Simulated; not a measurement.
# CBGe: results and run times by method

CBGe has 3 atoms, and is taken here as neutral and with spin multiplicity 6, which need not be its ground state. A run at the MRCISD+Q(11,11)/cc-pVDZ level (55 basis functions) finished in 41 s, on 1 thread of an Arm Neoverse V1. Every run below took under a minute.

Neighbour distances: B–Ge 2.02 Å, B–C 1.40 Å. Single points, computed with an electronic-structure code.

| Method | Basis | Energy (hartree) | Correlation energy (hartree) | Wall time | Hardware | Notes |
| --- | --- | --- | --- | --- | --- | --- |
| PBE | cc-pVTZ (103 functions) | −2139.29098 | – | 8.5 s | 1 × NVIDIA H100 + 2 threads, AMD EPYC 7R13 (Zen 3) | unrestricted |
| revPBE | cc-pVTZ (103 functions) | −2139.52703 | – | 13 s | 1 × NVIDIA H100 + 2 threads, AMD EPYC 7R13 (Zen 3) | unrestricted |
| r²SCAN | cc-pVTZ (103 functions) | −2139.64940 | – | 16 s | 1 × NVIDIA H100 + 2 threads, AMD EPYC 7R13 (Zen 3) | unrestricted |
| HF | cc-pVTZ (103 functions) | −2137.74249 | – | 8.5 s | 1 thread, AMD EPYC 7R13 (Zen 3) | unrestricted |
| B3LYP | cc-pVTZ (103 functions) | −2139.73833 | – | 9.5 s | 1 × NVIDIA H100 + 2 threads, AMD EPYC 7R13 (Zen 3) | unrestricted |
| PBE0 | cc-pVTZ (103 functions) | −2139.34545 | – | 10 s | 1 × NVIDIA H100 + 2 threads, AMD EPYC 7R13 (Zen 3) | unrestricted |
| ωB97M-V | cc-pVTZ (103 functions) | −2139.54694 | – | 23 s | 1 × NVIDIA H100 + 2 threads, AMD EPYC 7R13 (Zen 3) | unrestricted |
| B2PLYP | cc-pVTZ (103 functions) | −2139.21144 | – | 13 s | 1 × NVIDIA H100 + 2 threads, AMD EPYC 7R13 (Zen 3) | 16 frozen orbitals; unrestricted |
| RPA@PBE | cc-pVTZ (103 functions) | −2138.15541 | −0.48245 | 18 s | 1 × NVIDIA H100 + 2 threads, AMD EPYC 7R13 (Zen 3) | 16 frozen orbitals; unrestricted |
| MRCISD+Q(11,11) | cc-pVDZ (55 functions) | −2137.87826 | – | 41 s | 1 thread, Arm Neoverse V1 | frozen core; restricted open-shell |
| CCSD | STO-3G (28 functions) | −2113.32386 | −0.09913 | 4.3 s | 1 thread, Arm Neoverse V1 | 11 frozen orbitals; unrestricted; also forces |
| CCSDT | STO-3G (28 functions) | −2113.32447 | −0.12840 | 4.3 s | 1 thread, Arm Neoverse V1 | 16 frozen orbitals; restricted open-shell; also forces |

No ratio to PBE/cc-pVTZ is drawn for the higher levels, because of different hardware or settings or searches for a lower state. Some correlated runs don't start from the lowest Hartree–Fock determinant. ⟨S²⟩ of the unrestricted determinant reaches 9.12, against 8.75 for a pure spin state.

The MRCISD+Q(11,11)/cc-pVDZ run was launched with `dft run in.yaml --threads 1 --pin off --events-out ev --progress --plain --max-ram 2393MiB`.

Each time is the wall time of a single run on a shared host, where other jobs can slow it. Other jobs may have used the GPU too. The program was a development build of December 2026, and later builds may differ in speed. Unless noted, its times include a search for a lower state from other starts. The results hold for the settings shown, and need not be converged.
